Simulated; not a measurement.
# Timings for AlGe2H5: r²SCAN and PBE0

AlGe2H5 has 8 atoms, and is taken here as neutral and with spin multiplicity 3, which need not be its ground state. A run at the PBE0/def2-TZVPD level (196 basis functions) took 12 s, on 2 threads of an Intel Xeon 6975P-C (Granite Rapids). Every run below took under a minute.

Neighbour distances: Ge–Ge 2.80 Å, Al–Ge 2.47 Å, Ge–H 1.68 Å, Al–H 1.58 Å. Single point, run with an electronic-structure code. Settings: def2-TZVPD (196 functions); unrestricted. PBE0 took 12 s on 2 threads of an Intel Xeon 6975P-C (Granite Rapids). Result: energy −4398.67001 hartree.

Another geometry was used too. Neighbour distances: Ge–Ge 2.50 Å, Al–Ge 2.44 to 2.45 Å, Ge–H 1.54 Å, Al–H 1.59 Å. Single point, computed with an electronic-structure code. Settings: def2-SVP (107 functions); unrestricted; no search from other starts. r²SCAN-D4 took 3.3 s on 2 threads of an Intel Xeon 6975P-C (Granite Rapids). Result: energy −4398.69484 hartree.

The PBE0/def2-TZVPD run was launched with `dft run input.yaml --threads 2 --pin off --max-ram 4350MiB --events-out events.jsonl --progress --plain --runs-dir runs`.

Each time is the wall time of a single run on a shared host, where other jobs can slow it. The times of the program are those of a development build of December 2026. Unless noted, its times include a search for a lower state from other starts. Results belong to these settings; their convergence is not shown here.
